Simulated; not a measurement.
# What PBE and HSE06 cost for Ga34GeN36

The system is a supercell of composition Ga34GeN36 with a charge of −2 per cell. A run at the HSE06 level (71 atoms, 1×1×1 shifted k mesh) took 17 s, on one NVIDIA H100 GPU and 4 threads of an AMD EPYC 7R13 (Zen 3), building on an earlier run. Every run below took under a minute.

Cell: 71 atoms, edges of 9.656, 9.656 and 10.487 Å, angles of 90°, 90° and 120°, 11.93 Å³ per atom. Single points with forces, computed with an electronic-structure code. Settings: no spin polarisation. Hardware for each run: one NVIDIA H100 GPU and 4 threads of an AMD EPYC 7R13 (Zen 3).

| Method | Basis | k mesh | Gap (eV) | Largest force (eV/Å) | Wall time | Notes |
| --- | --- | --- | --- | --- | --- | --- |
| PBE | PAW (an earlier set), 420 eV | 2×2×2 shifted | 1.64 | 0.090 | 7.2 s | started from an earlier run; also populations and analysis of states |
| r²SCAN | PAW (an earlier set), 500 eV | 2×2×2 shifted | 2.01 | 0.378 | 6.0 s |  |
| HSE06 | PAW (an earlier set), 420 eV | 1×1×1 shifted | 3.54 | 0.397 | 17 s | started from an earlier run; also populations and analysis of states |

No ratio to PBE is drawn for r²SCAN or HSE06, since the runs differ in settings.

Each time is the wall time of a single run on a host shared with other jobs, which makes it rough. Other jobs may have used the GPU too. The program was a development build of December 2026, and later builds may differ in speed. Gaps lie between the cell's highest filled and lowest empty level on the k mesh. The 1×1×1 mesh is coarse, and a denser one would cost more. Results belong to these settings; their convergence is not shown here.
